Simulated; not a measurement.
How long does CCSD(T) take for C2H2FOSi?

C2H2FOSi (SMILES O[CH+]C#[Si]F) has 7 atoms, and is taken here with a charge of +1 and with spin multiplicity 1. A run at the CCSD(T)/def2-TZVPP level (194 basis functions) finished in 6.9 min, on 4 threads of an Arm Neoverse N1.

Neighbour distances include: Si–F 1.58 Å, Si–C 1.69 Å, C–O 1.34 Å, C–C 1.36 Å. The geometry need not be a minimum. Single points with forces, computed with an electronic-structure code. Settings: def2-TZVPP (194 functions). Hardware for each run: 4 threads of an Arm Neoverse N1.

Method     Energy (hartree)  Correlation energy (hartree)  HOMO–LUMO gap (eV)  Wall time  Notes
PBE-D4     −541.31987        –                             –                   2.5 s
r²SCAN-D4  −541.57518        –                             –                   4.8 s
PBE0-D4    −541.32959        –                             4.12                3.9 s
ωB97M-V    −541.62793        –                             –                   11 s
CCSD(T)    −540.82979        −0.94476                      –                   6.9 min    9 frozen orbitals

At the same numerical settings on the same kind of machine, r²SCAN-D4 took about 1.9 times as long as PBE-D4, ωB97M-V about 4.5 times and CCSD(T) about 170 times.

The CCSD(T) run was launched with:
    dft run in.yaml --threads 4 --pin off --events-out ev --progress --plain --max-ram 6963MiB

Each time is the wall time of a single run on a shared host, where other jobs can slow it. The program was a development build of December 2026, and later builds may differ in speed. Unless noted, its times include a search for a lower state from other starts. Results belong to these settings; their convergence is not shown here.
